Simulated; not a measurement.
# Si3H3Cl: results and run times by method

Si3H3Cl (SMILES [SiH2]=[SiH][Si]Cl) has 7 atoms, and is taken here as neutral and with spin multiplicity 1. A run at the r²SCAN-D4/def2-SVP level (87 basis functions) needed 6.9 s, on 1 thread of an Intel Xeon at 2.5 GHz (Skylake/Cascade Lake).

Neighbour distances: Si–Cl 2.12 Å, Si–Si 2.23 Å, Si–H 1.47 to 1.50 Å. Single points, computed with an electronic-structure code. Hardware for each run: 1 thread of an Intel Xeon at 2.5 GHz (Skylake/Cascade Lake).

| Method | Basis | Energy (hartree) | Wall time | Notes |
| --- | --- | --- | --- | --- |
| r²SCAN-D4 | def2-SVP (87 functions) | −1329.89593 | 6.9 s | no search from other starts |
| HF | STO-3G (39 functions) | −1313.02218 | 1.4 s |  |

No cost ratio is given, since the runs differ in settings. A busy host probably lengthened the run of r²SCAN-D4/def2-SVP.

The r²SCAN-D4/def2-SVP run was launched with `dft run input.yaml --threads 1 --pin off --max-ram 2610MiB --events-out events.jsonl --progress --plain --runs-dir runs`.

Each time is the wall time of a single run on a shared host, where other jobs can slow it. The times of the program are those of a development build of December 2026. Unless noted, its times include a search for a lower state from other starts. The results hold for the settings shown, and need not be converged.
